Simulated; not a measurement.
# The cost of calculations on CaAu2Si2

The system is a crystal of composition CaAu2Si2. A run at the r²SCAN level (10 atoms, 8×8×4 k mesh) finished in 27 s, on 1 thread of an AMD EPYC 9R45 (Zen 5). Every run below took under a minute.

Cell: 10 atoms, space group P4/nmm, edges of 4.317, 4.317 and 10.449 Å, angles of 90°, 19.48 Å³ per atom. Single points with forces and stress, run with an electronic-structure code. Settings: no spin polarisation. Hardware for each run: 1 thread of an AMD EPYC 9R45 (Zen 5).

| Method | Basis | k mesh | Gap (eV) | Pressure (GPa) | Largest force (eV/Å) | Wall time |
| --- | --- | --- | --- | --- | --- | --- |
| PBE | PAW, 420 eV | 6×6×2 | none | 0.0 | 0.049 | 6.1 s |
| r²SCAN | PAW, 500 eV | 8×8×4 | none | −2.3 | 0.077 | 27 s |

No ratio is drawn from the two times, since the runs differ in settings.

The r²SCAN run was launched with `dft run input.yaml --threads 1 --pin off --max-ram 2560MiB --backend cpu --events-out ev --progress --plain --runs-dir out`.

Times are wall-clock times, each measured once on a shared host, where other jobs can slow it. The program was a development build of December 2026, and later builds may differ in speed. Results belong to these settings; their convergence is not shown here.
